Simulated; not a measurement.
# Timings for Li3: PBE, CCSD(T) and more

Li3 has 3 atoms, and is taken here with a charge of +1 and with spin multiplicity 1. A run at the CCSD(T)/def2-TZVPP level (57 basis functions) needed 0.25 s, on 4 threads of an Arm Neoverse V1, building on an earlier run. Every run below took under ten seconds.

Neighbour distances: Li–Li 2.80 to 2.81 Å. Single points, run with an electronic-structure code. Hardware for each run: 4 threads of an Arm Neoverse V1.

| Method | Basis | Energy (hartree) | Correlation energy (hartree) | HOMO–LUMO gap (eV) | Wall time | Notes |
| --- | --- | --- | --- | --- | --- | --- |
| PBE | def2-TZVP (42 functions) | −22.27844 | – | 1.99 | 0.20 s | no search from other starts; started from an earlier run |
| r²SCAN | def2-TZVP (42 functions) | −22.33166 | – | 2.37 | 0.55 s | no search from other starts; started from an earlier run |
| PBE0 | def2-TZVP (42 functions) | −22.29296 | – | 3.20 | 0.20 s |  |
| CCSD(T) | def2-TZVPP (57 functions) | −22.30478 | −0.13501 | – | 0.25 s | no frozen orbitals; no search from other starts; started from an earlier run |

No ratio to PBE/def2-TZVP is drawn for r²SCAN/def2-TZVP, PBE0/def2-TZVP or CCSD(T)/def2-TZVPP, because of different settings or a start from an earlier run.

The CCSD(T)/def2-TZVPP run was launched with `dft run in.yaml --threads 4 --pin off --events-out ev --progress --plain --max-ram 3916MiB`.

Times are wall-clock times, each measured once on a host shared with other jobs, which makes it rough. The times of the program are those of a development build of December 2026. Unless noted, its times include a search for a lower state from other starts. The results hold for the settings shown, and need not be converged.
